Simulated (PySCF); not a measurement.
# C4H8F2Ge: results and run times by method

C4H8F2Ge (SMILES FC1C[CH2][GeH2][CH]1F) has 15 atoms, and is taken here as neutral and with spin multiplicity 1. An NMR calculation at the PBE0/pcSseg-1 level (183 basis functions) took 46 s in PySCF, on 1 thread of an Intel Xeon Platinum 8488C (Sapphire Rapids). Every run below took under a minute.

Neighbour distances include: Ge–C 1.99 Å, C–F 1.38 to 1.39 Å, C–C 1.52 to 1.54 Å, Ge–H 1.49 to 1.50 Å. NMR calculations, computed with PySCF 2.14.0 (with in-house routines). Settings: density fitting. Each run used 1 thread of an Intel Xeon Platinum 8488C (Sapphire Rapids).
- OPBE (6-311G**, 200 functions): 52 s; mean C shielding 132.3 ppm, mean H shielding 28.66 ppm, HOMO–LUMO gap 6.32 eV
- PBE0 (pcSseg-1, 183 functions; also field gradients and fields on a grid): 46 s; mean C shielding 127.5 ppm, mean H shielding 28.54 ppm, HOMO–LUMO gap 8.56 eV

No ratio is drawn from the two times, since the runs differ in settings.

Each time is the wall time of a single run on a shared host, where other jobs can slow it. Results belong to these settings; their convergence is not shown here.
